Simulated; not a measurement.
The cost of calculations on ZrAu2Zn3

The system is a crystal of composition ZrAu2Zn3. A run at the r²SCAN level (6 atoms, 9×9×8 k mesh) finished in 3.0 min, on 1 thread of an Arm Neoverse V1. Every run below took under five minutes.

Cell: 6 atoms, space group P6/mmm, edges of 5.181, 5.181 and 4.474 Å, angles of 90°, 90° and 120°, 17.33 Å³ per atom. Single points with forces and stress, run with an electronic-structure code. Settings: no spin polarisation.

Method  Basis        k mesh  Gap (eV)  Pressure (GPa)  Wall time  Hardware                    Notes
PBE     PAW, 420 eV  6×6×4   none      0.1             2.0 s      4 threads, Arm Neoverse V1
PBEsol  PAW, 420 eV  9×9×8   none      −5.9            1.7 min    1 thread, Arm Neoverse V1   also bands on a path, DOS, Bader charges, populations and fields on a grid
r²SCAN  PAW, 500 eV  9×9×8   none      −3.8            3.0 min    1 thread, Arm Neoverse V1   also bands on a path, DOS, Bader charges, populations and fields on a grid

No ratio to PBE is drawn for r²SCAN, since the runs differ in hardware and settings.

The r²SCAN run was launched with:
    dft run input.yaml --threads 1 --pin off --max-ram 2048MiB --backend cpu --events-out ev --progress --plain --runs-dir out

Each time is the wall time of a single run on a shared host, where other jobs can slow it. The program was a development build of December 2026, and later builds may differ in speed. Results belong to these settings; their convergence is not shown here.
